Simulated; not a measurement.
Timings for Sr2GaSbO6: PBE, HSE06 and more

The system is a crystal of composition Sr2GaSbO6. A run at the HSE06 level (10 atoms, 4×4×4 k mesh) needed 2.1 min, on 4 threads of an Arm Neoverse V1. Every run below took under five minutes.

Cell: 10 atoms, space group I4/m, edges of 5.583 Å, angles of 120.6°, 120.6° and 89°, 12.20 Å³ per atom. Single points with forces, stress and bands on a path, computed with an electronic-structure code. Settings: no spin polarisation. Each one ran with 4 threads of an Arm Neoverse V1.

Method                           Basis        k mesh  Gap (eV)  Pressure (GPa)  Largest force (eV/Å)  Wall time  Notes
PBE                              PAW, 420 eV  6×6×6   1.62      6.1             0.214                 9.0 s
r²SCAN                           PAW, 500 eV  6×6×6   2.25      0.0             0.004                 11 s       also fields on a grid
HSE06                            PAW, 420 eV  4×4×4   3.24      −0.7            0.189                 2.1 min    also fields on a grid
PBE0                             PAW, 420 eV  4×4×4   3.96      −0.9            0.188                 2.2 min
dielectric-dependent PBE hybrid  PAW, 420 eV  4×4×4   3.74      −0.3            0.157                 3.5 min

No ratio to PBE is drawn for the higher levels, since the runs differ in settings.

Starting cell: 10 atoms, space group I4/m, edges of 5.661 Å, angles of 120.8°, 120.8° and 88.6°, 12.66 Å³ per atom. Relaxations of cell and atoms, run with an electronic-structure code. Settings: no spin polarisation.

Method      Basis        k mesh  Relaxed volume (Å³/atom)  Gap (eV)  Wall time  Hardware
PBE-D3(BJ)  PAW, 420 eV  8×8×8   12.39                     1.55      3.5 min    4 threads, Intel Xeon at 2.5 GHz (Skylake/Cascade Lake)
r²SCAN      PAW, 500 eV  6×6×6   12.20                     2.25      46 s       4 threads, Arm Neoverse V1

No cost ratio is given, since the runs differ in hardware and settings.

The HSE06 run was launched with:
    dft run input.yaml --threads 4 --pin off --max-ram 7372MiB --backend cpu --events-out ev --progress --plain --runs-dir out

Times are wall-clock times, each measured once on a host shared with other jobs, which makes it rough. The times of the program are those of a development build of December 2026. Gaps are read on the k mesh, which can miss the band edges. The results hold for the settings shown, and need not be converged.
